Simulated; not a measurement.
# How long does CCSD(T) take for CH4AlO?

CH4AlO has 7 atoms, and is taken here as neutral and with spin multiplicity 2. A run at the CCSD(T)/def2-TZVPP level (160 basis functions) needed 67 s, on 2 threads of an Arm Neoverse V2. Every run below took under five minutes.

Neighbour distances: Al–O 1.69 Å, C–O 1.40 Å, Al–H 1.61 Å, C–H 1.09 to 1.10 Å. Single points, computed with an electronic-structure code. Settings: def2-TZVPP (160 functions); unrestricted. Hardware for each run: 2 threads of an Arm Neoverse V2.
- PBE-D4: 2.4 s; energy −357.93320 hartree
- r²SCAN-D4: 6.0 s; energy −358.11703 hartree
- B3LYP-D4: 3.1 s; energy −358.24146 hartree
- PBE0-D4: 3.2 s; energy −357.96190 hartree
- ωB97M-V: 10 s; energy −358.13470 hartree
- CCSD(T) (7 frozen orbitals): 67 s; energy −357.54943 hartree, correlation energy −0.51439 hartree

No ratio to PBE-D4 is drawn for the higher levels, because of different settings or searches for a lower state.

The CCSD(T) run was launched with `dft run in.yaml --threads 2 --pin off --events-out ev --progress --plain --max-ram 4352MiB`.

Times are wall-clock times, each measured once on a host shared with other jobs, which makes it rough. The program was a development build of December 2026, and later builds may differ in speed. Unless noted, its times include a search for a lower state from other starts. Results belong to these settings; their convergence is not shown here.
